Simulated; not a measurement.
# What PBE and HSE06 cost for CuGa63P64

The system is a supercell of composition CuGa63P64 with a charge of −2 per cell. A run at the HSE06 level (128 atoms, 1×1×1 shifted k mesh) needed 1.7 min, on one NVIDIA H100 GPU and 4 threads of an AMD EPYC 7R13 (Zen 3), building on an earlier run. Every run below took under five minutes.

Cell: 128 atoms, edges of 15.420 Å, angles of 60°, 20.25 Å³ per atom. Single points with forces, computed with an electronic-structure code. Settings: no spin polarisation. Each one ran with one NVIDIA H100 GPU and 4 threads of an AMD EPYC 7R13 (Zen 3).

| Method | Basis | k mesh | Gap (eV) | Largest force (eV/Å) | Wall time | Notes |
| --- | --- | --- | --- | --- | --- | --- |
| PBE | PAW (an earlier set), 420 eV | 2×2×2 shifted | 1.33 | 0.094 | 52 s | started from an earlier run; also populations and analysis of states |
| r²SCAN | PAW (an earlier set), 500 eV | 2×2×2 shifted | 1.55 | 0.102 | 31 s |  |
| HSE06 | PAW (an earlier set), 420 eV | 1×1×1 shifted | 2.06 | 0.283 | 1.7 min | started from an earlier run; also populations and analysis of states |

No ratio to PBE is drawn for r²SCAN or HSE06, since the runs differ in settings.

Times are wall-clock times, each measured once on a shared host, where other jobs can slow it. Other jobs may have used the GPU too. The program was a development build of December 2026, and later builds may differ in speed. Gaps lie between the cell's highest filled and lowest empty level on the k mesh. Results belong to these settings; their convergence is not shown here.
